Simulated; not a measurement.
Timings for C3H9AlS: PBE, CCSD(T) and more

C3H9AlS has 14 atoms, and is taken here as neutral and with spin multiplicity 1. A run at the CCSD(T)/def2-TZVPP level (303 basis functions) needed 15 min, on 4 threads of an Arm Neoverse V2.

Neighbour distances include: Al–S 2.49 Å, C–S 1.80 to 1.84 Å, Al–C 2.00 Å, C–C 1.53 Å. Single points, computed with an electronic-structure code. Each one ran with 4 threads of an Arm Neoverse V2.

Method     Basis                       Energy (hartree)  Correlation energy (hartree)  HOMO–LUMO gap (eV)  Dipole (D)  Wall time  Notes
PBE-D4     def2-TZVPP (303 functions)  −759.94224        –                             4.97                3.49        3.6 s      also forces
r²SCAN-D4  def2-TZVPP (303 functions)  −760.28689        –                             5.52                3.54        7.0 s      also forces
B3LYP-D4   def2-TZVPP (303 functions)  −760.48215        –                             6.68                3.45        7.5 s      also forces
PBE0-D4    def2-TZVPP (303 functions)  −760.02208        –                             7.13                –           4.1 s
ωB97X-V    def2-TZVPP (303 functions)  −760.28419        –                             11.38               –           11 s
B2PLYP     def2-TZVPP (303 functions)  −760.04914        –                             –                   –           8.5 s      13 frozen orbitals
MP2        def2-QZVPP (581 functions)  −759.21900        −0.85042                      –                   –           37 s       13 frozen orbitals
CCSD(T)    def2-TZVPP (303 functions)  −759.23803        −0.89346                      –                   –           15 min     13 frozen orbitals

At the same numerical settings on the same kind of machine, r²SCAN-D4/def2-TZVPP took about 2.0 times as long as PBE-D4/def2-TZVPP, and B3LYP-D4/def2-TZVPP about 2.1 times. No ratio to PBE-D4/def2-TZVPP is drawn for the other higher levels, since the runs differ in settings.

The CCSD(T)/def2-TZVPP run was launched with:
    dft run in.yaml --threads 4 --pin off --events-out ev --progress --plain --max-ram 10444MiB

Times are wall-clock times, each measured once on a shared host, where other jobs can slow it. The times of the program are those of a development build of December 2026. Unless noted, its times include a search for a lower state from other starts. Results belong to these settings; their convergence is not shown here.
